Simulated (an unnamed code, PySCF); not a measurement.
# How long does PBE0 take for C4H7O?

C4H7O (SMILES [O-]CC1CC1) has 12 atoms, and is taken here with a charge of −1 and with spin multiplicity 1. An NMR calculation at the PBE0/pcSseg-1 level (120 basis functions) took 8.9 s in PySCF, on 1 thread of an Arm Neoverse V2.

Neighbour distances: C–O 1.29 Å, C–C 1.49 to 1.56 Å, C–H 1.08 to 1.16 Å. NMR calculations with field gradients and a triplet excitation, computed with PySCF 2.14.0 (with in-house routines). Settings: density fitting. Hardware for each run: 1 thread of an Arm Neoverse V2.
- PBE (ANO-RCC-VDZP, 105 functions): 33 s; mean C shielding 157.9 ppm, mean H shielding 29.24 ppm, HOMO–LUMO gap 1.70 eV
- PBE0 (pcSseg-1, 120 functions): 8.9 s; mean C shielding 160.7 ppm, mean H shielding 29.86 ppm, HOMO–LUMO gap 5.00 eV

No cost ratio is given, since the runs differ in settings.

Another geometry was used too. Neighbour distances: C–O 1.30 Å, C–C 1.49 to 1.56 Å, C–H 1.08 to 1.16 Å. Single point, run with the unnamed code. Settings: def2-SVPD (159 functions); no search from other starts. r²SCAN-D4 result: energy −231.52195 hartree.

The r²SCAN-D4/def2-SVPD run was launched with `dft run input.yaml --threads 4 --pin off --max-ram 7830MiB --events-out events.jsonl --progress --plain --runs-dir runs`.

Times are wall-clock times, each measured once on a shared host, where other jobs can slow it. Results belong to these settings; their convergence is not shown here.
